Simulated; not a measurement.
# C2H2Al2 at 3 levels of theory: results, times and hardware

C2H2Al2 has 6 atoms, and is taken here as neutral and with spin multiplicity 1. A run at the CCSD(T)/def2-TZVP level (148 basis functions) took 22 s, on 1 thread of an Arm Neoverse V1. Every run below took under a minute.

Neighbour distances: Al–Al 2.49 Å, Al–C 1.96 to 2.14 Å, C–C 1.27 Å, Al–H 1.58 Å. Single points, computed with an electronic-structure code. Each one ran with 1 thread of an Arm Neoverse V1.
- PBE0 (def2-TZVPD, 178 functions; also forces): 7.5 s; energy −561.86966 hartree, HOMO–LUMO gap 4.01 eV, dipole 3.02 D
- CCSD(T) (def2-TZVP, 148 functions; 12 frozen orbitals): 22 s; energy −561.14580 hartree, correlation energy −0.47995 hartree

No cost ratio is given, since the runs differ in settings.

Another geometry was used too. Neighbour distances: Al–Al 2.49 Å, Al–C 1.95 to 2.37 Å, C–C 1.27 Å, Al–H 1.56 to 1.59 Å. Single point, run with an electronic-structure code. Settings: def2-SVP (74 functions); no search from other starts. r²SCAN-D4 took 2.1 s on 1 thread of an Arm Neoverse V1. Result: energy −561.83412 hartree.

The CCSD(T)/def2-TZVP run was launched with `dft run input.yaml --threads 1 --pin off --max-ram 2610MiB --events-out events.jsonl --progress --plain --runs-dir runs`.

Times are wall-clock times, each measured once on a host shared with other jobs, which makes it rough. The program was a development build of December 2026, and later builds may differ in speed. Unless noted, its times include a search for a lower state from other starts. The results hold for the settings shown, and need not be converged.
